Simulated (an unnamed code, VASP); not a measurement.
# TiSO at 6 levels of theory: results, times and hardware

The system is a slab of composition TiSO. A run at the HSE06 level (3 atoms, 6×6×1 k mesh) finished in 57 s in the unnamed code, on 4 threads of an Intel Xeon Platinum 8488C (Sapphire Rapids).

Cell: 3 atoms, edges of 3.085, 3.085 and 29.964 Å, angles of 90°, 90° and 120°. Single points with forces, stress and bands on a path, computed with the unnamed code. Settings: no spin polarisation. Each one ran with 4 threads of an Intel Xeon Platinum 8488C (Sapphire Rapids).

| Method | Basis | k mesh | Gap (eV) | Largest force (eV/Å) | Wall time | Notes |
| --- | --- | --- | --- | --- | --- | --- |
| PBE | PAW, 420 eV | 12×12×1 | 0.66 | 0.256 | 3.5 s | also fields on a grid |
| r²SCAN | PAW, 500 eV | 12×12×1 | 0.87 | 0.002 | 6.8 s | also fields on a grid |
| HF | PAW, 420 eV | 6×6×1 | 7.68 | 1.082 | 75 s |  |
| HSE06 | PAW, 420 eV | 6×6×1 | 1.57 | 0.360 | 57 s |  |
| PBE0 | PAW, 420 eV | 6×6×1 | 2.31 | 0.388 | 57 s |  |

On like hardware and at like settings, PBE0 took about 0.75 times as long as HF. A ratio under one can come from fewer iterations or a quieter host.

The cell is the same as above. Single points with forces and stress, computed with VASP 6.6.1. Settings: no spin polarisation.

| Method | Basis | k mesh | Gap (eV) | Largest force (eV/Å) | Notes |
| --- | --- | --- | --- | --- | --- |
| PBE | PAW (O, S, Ti_sv), 520 eV | 12×12×1 | 0.66 | 0.252 | also fields on a grid |
| r²SCAN | PAW (O, S, Ti_sv), 580 eV | 12×12×1 | 0.87 | 0.095 |  |
| HSE06 | PAW (O, S, Ti_sv), 520 eV | 6×6×1 | 1.56 | 0.381 |  |

The starting cell is the same as above. Relaxation of the atoms and part of the cell, computed with the unnamed code. Settings: plane waves to 420 eV with PAW; a 6×6×1 k mesh; no spin polarisation. HSE06 took 2.3 min on 4 threads of an Intel Xeon Platinum 8488C (Sapphire Rapids). Result: gap 1.62 eV.

Another structure of this composition, at the start: 3 atoms, edges of 3.095, 3.095 and 29.964 Å, angles of 90°, 90° and 120°. Relaxations of the atoms and part of the cell, run with the unnamed code. Settings: a 12×12×1 k mesh; no spin polarisation. Hardware for each run: 4 threads of an Intel Xeon Platinum 8488C (Sapphire Rapids).

| Method | Basis | Gap (eV) | Wall time | Notes |
| --- | --- | --- | --- | --- |
| PBEsol | PAW, 420 eV | 0.56 | 13 s | also fields on a grid |
| r²SCAN | PAW, 500 eV | 0.87 | 18 s |  |

No ratio is drawn from the two times, since the runs differ in settings.

The HSE06 (unnamed code, single point) run was launched with `dft run input.yaml --threads 4 --pin off --max-ram 5529MiB --backend cpu --events-out ev --progress --plain --runs-dir out`.

Each time is the wall time of a single run on a shared host, where other jobs can slow it. The unnamed code was a development build of December 2026, and later builds may differ in speed. Gaps lie between the cell's highest filled and lowest empty level on the k mesh. The results hold for the settings shown, and need not be converged.
